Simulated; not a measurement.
GaBGeH5F at 11 levels of theory: results, times and hardware

GaBGeH5F (SMILES [BH2][GeH]([F])[GaH2]) has 9 atoms, and is taken here as neutral and with spin multiplicity 1. A run at the CCSD(T)/def2-TZVPP level (228 basis functions) took 46 s, on 4 threads of an AMD EPYC 9R05.

Neighbour distances include: Ga–Ge 2.46 Å, Ge–F 1.76 Å, B–Ge 2.04 Å, Ge–H 1.55 Å. Single points, run with an electronic-structure code. Each run used 4 threads of an AMD EPYC 9R05.

Method     Basis                       Energy (hartree)  Correlation energy (hartree)  HOMO–LUMO gap (eV)  Dipole (D)  Wall time  Notes
LDA        def2-TZVPP (228 functions)  −4122.44198       –                             2.58                –           0.45 s
revPBE-D4  def2-TZVPP (228 functions)  −4129.27109       –                             2.74                –           0.70 s
B97M-V     def2-TZVPP (228 functions)  −4128.82002       –                             3.15                –           2.7 s
r²SCAN-D4  def2-TZVPP (228 functions)  −4129.51893       –                             3.20                2.20        1.4 s      also forces
HSE06-D4   def2-TZVPP (228 functions)  −4128.94431       –                             3.86                –           1.2 s
LC-ωPBE    def2-TZVPP (228 functions)  −4128.99975       –                             9.24                –           1.1 s
PBE0-D4    def2-TZVPP (228 functions)  −4128.95118       –                             4.62                –           1.1 s
B2PLYP     def2-TZVPP (228 functions)  −4128.78079       –                             –                   –           2.0 s      20 frozen orbitals
MP2        def2-QZVPP (442 functions)  −4127.16420       −1.37526                      –                   –           9.0 s      20 frozen orbitals
RPA@PBE    def2-TZVPP (228 functions)  −4126.96429       −1.34934                      –                   –           1.6 s      20 frozen orbitals
CCSD(T)    def2-TZVPP (228 functions)  −4126.59002       −0.88976                      –                   –           46 s       20 frozen orbitals

At the same numerical settings on the same kind of machine, B2PLYP/def2-TZVPP took about 0.74 times as long as B97M-V/def2-TZVPP, RPA@PBE/def2-TZVPP about 0.59 times and CCSD(T)/def2-TZVPP about 17 times. A ratio under one can come from fewer iterations or a quieter host. No ratio to B97M-V/def2-TZVPP is drawn for MP2/def2-QZVPP, since the runs differ in settings.

The CCSD(T)/def2-TZVPP run was launched with:
    dft run in.yaml --threads 4 --pin off --events-out ev --progress --plain --max-ram 10444MiB

Each time is the wall time of a single run on a shared host, where other jobs can slow it. The program was a development build of December 2026, and later builds may differ in speed. Unless noted, its times include a search for a lower state from other starts. Results belong to these settings; their convergence is not shown here.
